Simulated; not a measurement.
# Timings for CH4ClF2MoNO: r²SCAN, PBE0 and more

CH4ClF2MoNO (SMILES C[N]=[Mo]([OH])([F])([F])[Cl]) has 11 atoms, and is taken here as neutral and with spin multiplicity 3, which need not be its ground state. A run at the PBE0/def2-SVPD level (202 basis functions) finished in 73 s, on 2 threads of an Arm Neoverse V1. Every run below took under five minutes.

Neighbour distances include: Mo–Cl 2.49 Å, Mo–F 1.80 to 1.89 Å, Mo–O 1.75 Å, Mo–N 1.79 Å. Single points, run with an electronic-structure code. Settings: unrestricted. Hardware for each run: 2 threads of an Arm Neoverse V1.
- r²SCAN-D4 (def2-SVP, 139 functions; no search from other starts; core potential): 11 s; energy −898.05785 hartree
- HF (STO-3G, 65 functions): 21 s; energy −4754.01299 hartree

No ratio is drawn from the two times, since the runs differ in settings. ⟨S²⟩ of the unrestricted determinant reaches 2.21, against 2.00 for a pure spin state.

Another geometry was used too. Neighbour distances include: Mo–Cl 2.34 Å, Mo–F 1.86 to 1.87 Å, Mo–O 1.86 Å, Mo–N 1.67 Å. Single point, computed with an electronic-structure code. Settings: def2-SVPD (202 functions); unrestricted; core potential. PBE0 took 73 s on 2 threads of an Arm Neoverse V1. Result: energy −897.69814 hartree.

The PBE0/def2-SVPD run was launched with `dft run input.yaml --threads 2 --pin off --max-ram 6090MiB --events-out events.jsonl --progress --plain --runs-dir runs`.

Each time is the wall time of a single run on a shared host, where other jobs can slow it. The times of the program are those of a development build of December 2026. Unless noted, its times include a search for a lower state from other starts. The results hold for the settings shown, and need not be converged.
